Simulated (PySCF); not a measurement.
# How long does PBE0 take for C7H5FO?

C7H5FO (SMILES O=Cc1ccc(F)cc1) has 14 atoms, and is taken here as neutral and with spin multiplicity 1. An NMR calculation at the PBE0/pcSseg-2 level (394 basis functions) took 53 s in PySCF, on 2 threads of an Intel Xeon Platinum 8375C (Ice Lake). Every run below took under five minutes.

Neighbour distances: C–F 1.33 Å, C–O 1.20 Å, C–C 1.38 to 1.47 Å, C–H 1.08 to 1.11 Å. NMR calculations, run with PySCF 2.14.0 (with in-house routines). Settings: pcSseg-2 (394 functions); density fitting. Each run used 2 threads of an Intel Xeon Platinum 8375C (Ice Lake).

| Method | Mean C shielding (ppm) | Mean H shielding (ppm) | HOMO–LUMO gap (eV) | Wall time | Notes |
| --- | --- | --- | --- | --- | --- |
| KT3 | 44.2 | 23.53 | 3.41 | 65 s |  |
| B97-2 | 37.3 | 23.33 | 5.39 | 45 s |  |
| PBE0 | 34.8 | 23.15 | 5.72 | 53 s | also field gradients |
| ωB97X-D | 33.4 | 23.25 | 9.23 | 63 s |  |

With matching settings and hardware, ωB97X-D took about as long as KT3. No ratio to KT3 is drawn for PBE0, since the runs differ in settings.

Each time is the wall time of a single run on a host shared with other jobs, which makes it rough. The results hold for the settings shown, and need not be converged.
